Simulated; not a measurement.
Timings for CH5BSi: HF and r²SCAN

CH5BSi (SMILES B[SiH+][CH2]) has 8 atoms, and is taken here with a charge of +1 and with spin multiplicity 2. A run at the r²SCAN-D4/def2-SVP level (71 basis functions) needed 1.4 s, on 1 thread of an Intel Xeon 6975P-C (Granite Rapids). Every run below took under ten seconds.

Neighbour distances include: Si–C 1.83 Å, B–Si 1.97 Å, Si–H 1.47 Å, C–H 1.08 Å. Single points, run with an electronic-structure code. Settings: unrestricted. Each one ran with 1 thread of an Intel Xeon 6975P-C (Granite Rapids).

Method     Basis                    Energy (hartree)  Wall time  Notes
r²SCAN-D4  def2-SVP (71 functions)  −354.82338        1.4 s      no search from other starts
HF         STO-3G (24 functions)    −350.00474        0.10 s

No cost ratio is given, since the runs differ in settings.

The r²SCAN-D4/def2-SVP run was launched with:
    dft run input.yaml --threads 1 --pin off --max-ram 2610MiB --events-out events.jsonl --progress --plain --runs-dir runs

Times are wall-clock times, each measured once on a host shared with other jobs, which makes it rough. The program was a development build of December 2026, and later builds may differ in speed. Unless noted, its times include a search for a lower state from other starts. The results hold for the settings shown, and need not be converged.
